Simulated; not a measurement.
# What r²SCAN and CCSD(T) cost for CH2NSn

CH2NSn (SMILES [CH]1=[Sn][NH]1) has 5 atoms, and is taken here as neutral and with spin multiplicity 2. A run at the CCSD(T)/def2-SVP level (64 basis functions) took 12 s, on 1 thread of an Intel Xeon Platinum 8259CL (Cascade Lake). Every run below took under a minute.

Neighbour distances include: Sn–N 2.43 Å, Sn–C 2.22 Å, C–N 1.28 Å, N–H 1.03 Å. Single points, run with an electronic-structure code. Settings: unrestricted; core potential. Each run used 1 thread of an Intel Xeon Platinum 8259CL (Cascade Lake).
- PBE0 (def2-TZVPD, 148 functions; also forces): 11 s; energy −308.23111 hartree, dipole 1.51 D
- MP2 (def2-TZVPP, 140 functions; 6 frozen orbitals): 18 s; energy −307.46399 hartree, correlation energy −0.64504 hartree
- CCSD(T) (def2-SVP, 64 functions; 6 frozen orbitals): 12 s; energy −307.11524 hartree, correlation energy −0.41297 hartree

No ratio to PBE0/def2-TZVPD is drawn for MP2/def2-TZVPP or CCSD(T)/def2-SVP, since the runs differ in settings.

Another geometry was used too. Neighbour distances include: Sn–N 2.31 Å, Sn–C 2.12 Å, C–N 1.31 Å, N–H 1.01 Å. Single point, run with an electronic-structure code. Settings: def2-SVP (64 functions); unrestricted; no search from other starts; core potential. r²SCAN-D4 took 3.3 s on 1 thread of an Intel Xeon Platinum 8259CL (Cascade Lake). Result: energy −308.24589 hartree.

The CCSD(T)/def2-SVP run was launched with `dft run input.yaml --threads 1 --pin off --max-ram 2610MiB --events-out events.jsonl --progress --plain --runs-dir runs`.

Each time is the wall time of a single run on a shared host, where other jobs can slow it. The program was a development build of December 2026, and later builds may differ in speed. Unless noted, its times include a search for a lower state from other starts. The results hold for the settings shown, and need not be converged.
